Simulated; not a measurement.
SnH2Cl4: results and run times by method

SnH2Cl4 has 7 atoms, and is taken here as neutral and with spin multiplicity 1. A geometry optimisation at the B3LYP-D4/def2-SVP level (108 basis functions) took 15 s, on 4 threads of an Arm Neoverse V1. Every run below took under a minute.

Neighbour distances at the start: Sn–Cl 2.34 to 2.39 Å, H–H 0.72 Å. No bond of normal length joins SnCl4 and H2, which come within 2.55 Å. Geometry optimisation, run with an electronic-structure code. Settings: def2-SVP (108 functions); core potential. B3LYP-D4 took 15 s on 4 threads of an Arm Neoverse V1. Result: energy −2056.00130 hartree, dipole 0.08 D.

Neighbour distances at the start: Sn–Cl 2.31 to 2.38 Å, H–H 0.71 Å. No bond of normal length joins SnCl4 and H2, which come within 2.58 Å. Geometry optimisation, computed with an electronic-structure code. Settings: def2-SVP (108 functions); core potential. HF took 31 s on 2 threads of an Arm Neoverse N1. Result: energy −2052.07868 hartree, dipole 0.04 D.

The B3LYP-D4 run was launched with:
    dft run input.yaml --threads 4 --pin off --max-ram 5120MiB --backend cpu --events-out ev --progress --plain --runs-dir out

Times are wall-clock times, each measured once on a shared host, where other jobs can slow it. The times of the program are those of a development build of December 2026. Unless noted, its times include a search for a lower state from other starts. Results belong to these settings; their convergence is not shown here.
